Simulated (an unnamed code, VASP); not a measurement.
# KSi2Sb3 at 2 levels of theory: results, times and hardware

The system is a crystal of composition KSi2Sb3. A relaxation of cell and atoms at the r²SCAN+rVV10 level (6 atoms, 6×6×2 k mesh) took 42 min in VASP, with 1 MPI rank on an AMD EPYC (Zen 5).

Starting cell: 6 atoms, space group P3m1, edges of 4.151, 4.151 and 13.120 Å, angles of 90°, 90° and 120°, 32.63 Å³ per atom. Relaxation of cell and atoms, computed with VASP 6.6.1. Settings: plane waves to 550 eV with PAW (K_sv, Sb, Si); a 6×6×2 k mesh; no spin polarisation. r²SCAN+rVV10 took 42 min with 1 MPI rank on an AMD EPYC (Zen 5). Result: relaxed volume 33.08 Å³/atom, no gap.

The time of r²SCAN+rVV10 includes a first relaxation with PBE, which took 5.3 min.

Starting cell: 6 atoms, space group P1, edges of 4.201, 4.134 and 13.061 Å, angles of 89.5°, 89.9° and 119.4°, 32.93 Å³ per atom. Relaxation of cell and atoms, run with the unnamed code. Further output: fields on a grid. Settings: plane waves to 420 eV with PAW; a 6×6×2 k mesh; no spin polarisation. PBEsol result: relaxed volume 26.25 Å³/atom, no gap.

Each step of the r²SCAN+rVV10 run was launched with `mpirun -np 1 vasp_std > vasp.out`.

Times are wall-clock times, each measured once on a shared host, where other jobs can slow it. Results belong to these settings; their convergence is not shown here.
